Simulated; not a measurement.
# Timings for CoN: PBE, B2PLYP and more

CoN has 2 atoms, and is taken here with a charge of +1 and with spin multiplicity 4, which need not be its ground state. A run at the B2PLYP/def2-QZVPP level (157 basis functions) finished in 18 s, on one NVIDIA H100 GPU and 2 threads of an AMD EPYC 7R13 (Zen 3). Every run below took under five minutes.

Neighbour distances: Co–N 1.66 Å. Single points, computed with an electronic-structure code. Settings: unrestricted.

| Method | Basis | Energy (hartree) | Correlation energy (hartree) | Wall time | Hardware | Notes |
| --- | --- | --- | --- | --- | --- | --- |
| BLYP | def2-QZVPP (157 functions) | −1437.23401 | – | 28 s | 1 × NVIDIA H100 + 2 threads, AMD EPYC 7R13 (Zen 3) |  |
| PBE | def2-QZVPP (157 functions) | −1436.85647 | – | 47 s | 1 × NVIDIA H100 + 2 threads, AMD EPYC 7R13 (Zen 3) |  |
| B97M-V | def2-QZVPP (157 functions) | −1436.82128 | – | 54 s | 1 × NVIDIA H100 + 2 threads, AMD EPYC 7R13 (Zen 3) |  |
| r²SCAN | def2-QZVPP (157 functions) | −1437.09758 | – | 24 s | 1 × NVIDIA H100 + 2 threads, AMD EPYC 7R13 (Zen 3) |  |
| HF | def2-QZVPP (157 functions) | −1435.49652 | – | 88 s | 1 thread, AMD EPYC 7R13 (Zen 3) |  |
| B3LYP | def2-QZVPP (157 functions) | −1437.16649 | – | 10 s | 1 × NVIDIA H100 + 2 threads, AMD EPYC 7R13 (Zen 3) |  |
| PBE0 | def2-QZVPP (157 functions) | −1436.82922 | – | 43 s | 1 × NVIDIA H100 + 2 threads, AMD EPYC 7R13 (Zen 3) |  |
| ωB97M-V | def2-QZVPP (157 functions) | −1437.02034 | – | 19 s | 1 × NVIDIA H100 + 2 threads, AMD EPYC 7R13 (Zen 3) |  |
| B2PLYP | def2-QZVPP (157 functions) | −1436.79953 | – | 18 s | 1 × NVIDIA H100 + 2 threads, AMD EPYC 7R13 (Zen 3) | 10 frozen orbitals |
| RPA@PBE | def2-SVP (45 functions) | −1435.67728 | −0.67197 | 19 s | 1 thread, Intel Xeon 6975P-C (Granite Rapids) | 10 frozen orbitals |

No ratio to PBE/def2-QZVPP is drawn for the higher levels, because of different hardware or settings or searches for a lower state. ⟨S²⟩ of the unrestricted determinant reaches 4.71, against 3.75 for a pure spin state.

The B2PLYP/def2-QZVPP run was launched with `dft run in.yaml --threads 2 --pin off --events-out ev --progress --plain --max-ram 24576MiB --backend cuda --devices 0, --max-vram 18GiB`.

Times are wall-clock times, each measured once on a shared host, where other jobs can slow it. Other jobs may have used the GPU too. The times of the program are those of a development build of December 2026. Unless noted, its times include a search for a lower state from other starts. Results belong to these settings; their convergence is not shown here.
